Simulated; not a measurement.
# C2HGeSn: results and run times by method

C2HGeSn (SMILES [C]1[C]2[SnH][Ge]12) has 5 atoms, and is taken here as neutral and with spin multiplicity 2. A run at the r²SCAN-D4/def2-SVP level (91 basis functions) finished in 1.9 s, on 2 threads of an Intel Xeon 6975P-C (Granite Rapids). Every run below took under ten seconds.

Neighbour distances include: Sn–Ge 3.01 Å, Sn–C 2.16 Å, Ge–C 1.95 to 2.18 Å, C–C 1.28 Å. Single points, run with an electronic-structure code. Settings: unrestricted. Each run used 2 threads of an Intel Xeon 6975P-C (Granite Rapids).

| Method | Basis | Energy (hartree) | Wall time | Notes |
| --- | --- | --- | --- | --- |
| r²SCAN-D4 | def2-SVP (91 functions) | −2367.68875 | 1.9 s | no search from other starts; core potential |
| HF | STO-3G (56 functions) | −8090.24631 | 2.2 s |  |

No ratio is drawn from the two times, since the runs differ in settings. ⟨S²⟩ of the unrestricted determinant reaches 1.02, against 0.75 for a pure spin state.

The r²SCAN-D4/def2-SVP run was launched with `dft run input.yaml --threads 2 --pin off --max-ram 4350MiB --events-out events.jsonl --progress --plain --runs-dir runs`.

Each time is the wall time of a single run on a shared host, where other jobs can slow it. The program was a development build of December 2026, and later builds may differ in speed. Unless noted, its times include a search for a lower state from other starts. Results belong to these settings; their convergence is not shown here.
